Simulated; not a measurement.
# What r²SCAN and PBE0 cost for C2H3FMg

C2H3FMg (SMILES C=[CH][Mg][F]) has 7 atoms, and is taken here as neutral and with spin multiplicity 3, which need not be its ground state. A run at the PBE0/def2-TZVPD level (176 basis functions) needed 43 s, on 1 thread of an AMD EPYC (Zen 3).

Neighbour distances: Mg–F 1.77 Å, Mg–C 2.07 Å, C–C 1.35 Å, C–H 1.10 Å. Single point, run with an electronic-structure code. Settings: def2-TZVPD (176 functions); unrestricted. PBE0 took 43 s on 1 thread of an AMD EPYC (Zen 3). Result: energy −377.59285 hartree.

Another geometry was used too. Neighbour distances: Mg–F 1.72 Å, Mg–C 2.06 Å, C–C 1.31 Å, C–H 1.08 to 1.09 Å. Single point, computed with an electronic-structure code. Settings: def2-SVP (75 functions); unrestricted; no search from other starts. r²SCAN-D4 took 9.9 s on 1 thread of an AMD EPYC (Zen 3). Result: energy −377.49699 hartree.

The PBE0/def2-TZVPD run was launched with `dft run input.yaml --threads 1 --pin off --max-ram 2610MiB --events-out events.jsonl --progress --plain --runs-dir runs`.

Each time is the wall time of a single run on a host shared with other jobs, which makes it rough. The times of the program are those of a development build of December 2026. Unless noted, its times include a search for a lower state from other starts. Results belong to these settings; their convergence is not shown here.
